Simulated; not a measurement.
How long does HSE06 take for Cd3Zn13O16?

The system is a periodic cell of composition Cd3Zn13O16. A run at the HSE06 level (96 atoms, 1×1×1 shifted k mesh) took 88 s, on one NVIDIA H100 GPU and 4 threads of an AMD EPYC 7R13 (Zen 3). Every run below took under five minutes.

Cell: 96 atoms, space group P1, edges of 9.888, 11.432 and 10.600 Å, angles of 90°, 12.48 Å³ per atom. Single point with forces, populations and analysis of states, run with an electronic-structure code. Settings: plane waves to 420 eV with PAW; a 1×1×1 shifted k mesh; no spin polarisation; symmetry off. HSE06 took 88 s on one NVIDIA H100 GPU and 4 threads of an AMD EPYC 7R13 (Zen 3). Result: gap 3.04 eV, largest force 0.161 eV/Å.

Starting cell: 96 atoms, space group P1, edges of 9.914, 11.448 and 10.598 Å, angles of 90°, 12.53 Å³ per atom. Relaxation of the atoms and part of the cell, computed with an electronic-structure code. Further output: populations. Settings: plane waves to 420 eV with PAW; a 1×1×1 shifted k mesh; no spin polarisation; symmetry off. PBEsol took 14 s on one NVIDIA H100 GPU and 4 threads of an AMD EPYC 7R13 (Zen 3). Result: relaxed volume 12.48 Å³/atom, gap 1.46 eV.

The HSE06 run was launched with:
    dft run in.yaml --threads 4 --pin off --max-ram 42750MiB --runs-dir r --events-out ev --progress --plain --backend cuda --devices 0, --max-vram 37GiB

Each time is the wall time of a single run on a shared host, where other jobs can slow it. Other jobs may have used the GPU too. The times of the program are those of a development build of December 2026. Gaps are read on the k mesh, which can miss the band edges. Results belong to these settings; their convergence is not shown here.
